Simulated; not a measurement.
What PBEsol and HSE06 cost for Ta24O59

The system is a supercell of composition Ta24O59 with a charge of +2 per cell. A run at the HSE06 level (83 atoms, 1×1×1 k mesh) needed 2.9 min, on 8 threads of an Arm Neoverse V2, building on an earlier run.

Cell: 83 atoms, edges of 13.272, 13.272 and 10.709 Å, angles of 90°, 90° and 50.9°, 17.63 Å³ per atom. Single points with forces, computed with an electronic-structure code. Settings: a 1×1×1 k mesh; no spin polarisation.

Method  Basis                         Gap (eV)  Largest force (eV/Å)  Wall time  Hardware                                            Notes
PBEsol  PAW (an earlier set), 420 eV  2.98      0.019                 2.2 s      1 × NVIDIA H100 + 4 threads, AMD EPYC 7R13 (Zen 3)  started from an earlier run
r²SCAN  PAW (an earlier set), 500 eV  3.45      0.202                 2.9 s      1 × NVIDIA H100 + 4 threads, AMD EPYC 7R13 (Zen 3)
HSE06   PAW (an earlier set), 420 eV  4.48      0.433                 2.9 min    8 threads, Arm Neoverse V2                          started from an earlier run; also populations and analysis of states
HSE06   PAW (an earlier set), 420 eV  4.48      0.433                 27 s       1 × NVIDIA H100 + 4 threads, AMD EPYC 7R13 (Zen 3)  started from an earlier run; also populations and analysis of states

No ratio to PBEsol is drawn for r²SCAN, HSE06 (CPU) or HSE06 (GPU), since the runs differ in hardware or settings. From PBEsol to HSE06 (CPU) the gap goes from 2.98 to 4.48 eV.

The HSE06 (CPU) run was launched with:
    dft run input.yaml --threads 8 --pin off --max-ram 19783MiB --backend cpu --events-out ev --progress --plain --runs-dir out

Times are wall-clock times, each measured once on a host shared with other jobs, which makes it rough. Other jobs may have used the GPU too. The program was a development build of December 2026, and later builds may differ in speed. Gaps lie between the cell's highest filled and lowest empty level on the k mesh. Results belong to these settings; their convergence is not shown here.
